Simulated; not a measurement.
# Timings for C2H5OZn: HF and r²SCAN

C2H5OZn has 9 atoms, and is taken here as neutral and with spin multiplicity 2. A run at the r²SCAN-D4/def2-SVP level (98 basis functions) took 5.1 s, on 2 threads of an Arm Neoverse V1. Every run below took under ten seconds.

Neighbour distances include: Zn–O 2.33 Å, Zn–C 2.21 Å, C–O 1.44 Å, C–C 1.50 Å. Single points, run with an electronic-structure code. Settings: unrestricted. Hardware for each run: 2 threads of an Arm Neoverse V1.

| Method | Basis | Energy (hartree) | Wall time | Notes |
| --- | --- | --- | --- | --- |
| r²SCAN-D4 | def2-SVP (98 functions) | −1933.30242 | 5.1 s | no search from other starts |
| HF | STO-3G (38 functions) | −1909.00184 | 4.5 s |  |

No cost ratio is given, since the runs differ in settings. ⟨S²⟩ of the unrestricted determinant reaches 1.76, against 0.75 for a pure spin state.

The r²SCAN-D4/def2-SVP run was launched with `dft run input.yaml --threads 2 --pin off --max-ram 4350MiB --events-out events.jsonl --progress --plain --runs-dir runs`.

Each time is the wall time of a single run on a shared host, where other jobs can slow it. The times of the program are those of a development build of December 2026. Unless noted, its times include a search for a lower state from other starts. Results belong to these settings; their convergence is not shown here.
